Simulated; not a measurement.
# Timings for Pd2Au2: PBE, PBE0 and more

Pd2Au2 has 4 atoms, and is taken here with a charge of −1 and with spin multiplicity 2. A run at the PBE0-D4/def2-TZVPD level (166 basis functions) took 7.0 s, on 4 threads of an Arm Neoverse V2, building on an earlier run. Every run below took under a minute.

Neighbour distances: Au–Au 2.93 Å, Pd–Au 2.67 Å, Pd–Pd 2.75 Å. Single points, run with an electronic-structure code. Settings: def2-TZVPD (166 functions); unrestricted; no search from other starts; core potential; started from an earlier run. Hardware for each run: 4 threads of an Arm Neoverse V2.
- PBE-D4: 4.3 s; energy −527.57222 hartree
- r²SCAN-D4: 11 s; energy −527.63274 hartree
- PBE0-D4: 7.0 s; energy −527.38773 hartree

No ratio to PBE-D4 is drawn for r²SCAN-D4 or PBE0-D4, because of a start from an earlier run. The highest filled level lies above zero in at least one run, where the extra charge is then held only by the finite basis.

The PBE0-D4 run was launched with `dft run in.yaml --threads 4 --pin off --events-out ev --progress --plain --max-ram 3916MiB`.

Each time is the wall time of a single run on a shared host, where other jobs can slow it. The program was a development build of December 2026, and later builds may differ in speed. Results belong to these settings; their convergence is not shown here.
